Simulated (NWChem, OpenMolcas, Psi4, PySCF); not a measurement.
# C2H5N at 12 levels of theory: results, times and hardware

C2H5N has 8 atoms, and is taken here with a charge of −1 and with spin multiplicity 2. A run at the CCSD/6-311+G** level (96 basis functions) took 1.9 min in Psi4, on 1 thread of an AMD EPYC 7R43 (Zen 3).

Neighbour distances: C–N 1.26 Å, C–C 1.49 Å, N–H 1.02 Å, C–H 1.09 to 1.10 Å. Single points, computed with Psi4 1.11. Settings: 6-311+G** (96 functions); unrestricted.

| Method | Energy (hartree) | Correlation energy (hartree) | Wall time | Hardware | Notes |
| --- | --- | --- | --- | --- | --- |
| PBE | −133.77012 | – | 52 s | 1 thread, AMD EPYC 7B13 (Zen 3) |  |
| r²SCAN | −133.85804 | – | 2.0 min | 1 thread, Intel Xeon Platinum 8488C (Sapphire Rapids) | also forces |
| HF | −133.04667 | – | 5.4 s | 1 thread, Intel Xeon 6975P-C (Granite Rapids) | also forces |
| CAM-B3LYP | −133.84659 | – | 2.3 min | 1 thread, AMD EPYC 7R43 (Zen 3) | also forces |
| M06-2X | −133.84596 | – | 3.4 min | 1 thread, AMD EPYC 7R43 (Zen 3) | also forces |
| PBE0 | −133.77845 | – | 77 s | 1 thread, AMD EPYC 7R43 (Zen 3) | also forces |
| DSD-PBEP86 | −133.62665 | – | 62 s | 1 thread, Intel Xeon 6975P-C (Granite Rapids) | 3 frozen orbitals; density fitting for correlation |
| MP2 | −133.52701 | −0.48035 | 6.0 s | 1 thread, Intel Xeon 6975P-C (Granite Rapids) | 3 frozen orbitals |
| MP3 | −133.55149 | −0.50482 | 18 s | 1 thread, Intel Xeon 6975P-C (Granite Rapids) | 3 frozen orbitals |
| CCSD | −133.55921 | −0.51255 | 1.9 min | 1 thread, AMD EPYC 7R43 (Zen 3) | 3 frozen orbitals |

No ratio to PBE is drawn for the higher levels, since the runs differ in hardware and settings. The highest filled level lies above zero in at least one run, where the extra charge is then held only by the finite basis. MP2 gives 94 % of the correlation energy of CCSD.

The geometry is the same as above. Single points, run with PySCF 2.14.0. Settings: 6-311+G** (96 functions); unrestricted.

| Method | Energy (hartree) | Hardware | Notes |
| --- | --- | --- | --- |
| PBE | −133.77012 | 1 thread, Arm Neoverse N1 |  |
| r²SCAN | −133.85805 | 1 thread, Arm Neoverse N1 |  |
| PBE0 | −133.77845 | 1 thread, Arm Neoverse N1 |  |
| B2PLYP | −133.77111 | 1 thread, Arm Neoverse V2 | 3 frozen orbitals |

The highest filled level lies above zero in at least one run, where the extra charge is then held only by the finite basis.

The geometry is the same as above. Single points, computed with OpenMolcas 26.06. Settings: 6-311+G** (96 functions); unrestricted. Each one ran with 1 thread of an Intel Xeon Platinum 8488C (Sapphire Rapids).

| Method | Energy (hartree) |
| --- | --- |
| PBE | −133.77012 |
| r²SCAN | −133.85804 |
| HF | −133.04667 |
| B3LYP | −133.95173 |

The highest filled level lies above zero in at least one run, where the extra charge is then held only by the finite basis.

The geometry is the same as above. Single points, computed with NWChem 7.3.0. Settings: unrestricted.

| Method | Basis | Energy (hartree) | Correlation energy (hartree) | Hardware | Notes |
| --- | --- | --- | --- | --- | --- |
| HF | 6-311+G** (96 functions) | −133.04667 | – | 1 thread, AMD EPYC 9R45 (Zen 5) |  |
| B3LYP | 6-31G* (55 functions) | −133.84091 | – | 1 thread, Intel Xeon 6975P-C (Granite Rapids) | Cartesian functions |
| B2PLYP | 6-311+G** (96 functions) | −133.79753 | – | 1 thread, AMD EPYC 9R45 (Zen 5) | 3 frozen orbitals |
| MP2 | 6-311+G** (96 functions) | −133.52701 | −0.48035 | 1 thread, AMD EPYC 9R45 (Zen 5) | 3 frozen orbitals |

No ratio to HF/6-311+G** is drawn for B3LYP/6-31G*, B2PLYP/6-311+G** or MP2/6-311+G**, since the runs differ in hardware or settings. The highest filled level lies above zero in at least one run, where the extra charge is then held only by the finite basis.

The CCSD/6-311+G** run was launched with `psi4 --qcschema c2h5n.json -n 1 --memory 1600MB`.

Each time is the wall time of a single run on a shared host, where other jobs can slow it. The results hold for the settings shown, and need not be converged.
